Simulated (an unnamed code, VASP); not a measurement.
# The cost of calculations on KGaCl4

The system is a crystal of composition KGaCl4. A relaxation of cell and atoms at the r²SCAN+rVV10 level (6 atoms, 6×6×6 k mesh) finished in 2.8 min in the unnamed code, on 2 threads of an AMD EPYC 7R13 (Zen 3).

Starting cell: 6 atoms, space group I-4, edges of 6.245 Å, angles of 102.8°, 102.8° and 123.8°, 29.76 Å³ per atom. Relaxation of cell and atoms, computed with the unnamed code. Further output: fields on a grid. Settings: plane waves to 500 eV with PAW; a 6×6×6 k mesh; no spin polarisation. r²SCAN+rVV10 took 2.8 min on 2 threads of an AMD EPYC 7R13 (Zen 3). Result: relaxed volume 27.25 Å³/atom, gap 5.22 eV.

The cell is the same as at the start above. Single point with forces and stress, computed with VASP 6.6.1. Settings: plane waves to 500 eV with PAW (Cl, Ga_d, K_sv); a 6×6×6 k mesh; no spin polarisation; PBEsol. Result: gap 4.58 eV, pressure −0.1 GPa, largest force 0.040 eV/Å.

The r²SCAN+rVV10 run was launched with `dft run input.yaml --threads 2 --pin off --max-ram 29491MiB --backend cpu --events-out ev --progress --plain --runs-dir out`.

Each time is the wall time of a single run on a shared host, where other jobs can slow it. The unnamed code was a development build of December 2026, and later builds may differ in speed. Gaps are read on the k mesh, which can miss the band edges. Results belong to these settings; their convergence is not shown here.
